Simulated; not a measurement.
# C10H18Ge: results and run times by method

C10H18Ge has 29 atoms, and is taken here with a charge of −1 and with spin multiplicity 2. A run at the PBE0-D4/def2-SVP level (262 basis functions) finished in 9.5 s, on 4 threads of an AMD EPYC 9R45 (Zen 5). Every run below took under ten seconds.

Neighbour distances: Ge–C 1.96 to 2.01 Å, C–C 1.35 to 1.54 Å, C–H 1.10 to 1.11 Å. Single points, run with an electronic-structure code. Settings: def2-SVP (262 functions); unrestricted; no search from other starts. Hardware for each run: 4 threads of an AMD EPYC 9R45 (Zen 5).

| Method | Energy (hartree) | Wall time | Notes |
| --- | --- | --- | --- |
| BLYP-D4 | −2468.12513 | 4.2 s | started from an earlier run |
| PBE-D4 | −2467.41964 | 4.7 s | started from an earlier run |
| PBE0-D4 | −2467.52963 | 9.5 s |  |

No ratio to PBE-D4 is drawn for PBE0-D4, since the runs differ in settings. The highest filled level lies above zero in at least one run, where the extra charge is then held only by the finite basis.

The PBE0-D4 run was launched with `dft run in.yaml --threads 4 --pin off --events-out ev --progress --plain --max-ram 6963MiB`.

Each time is the wall time of a single run on a host shared with other jobs, which makes it rough. The times of the program are those of a development build of December 2026. The results hold for the settings shown, and need not be converged.
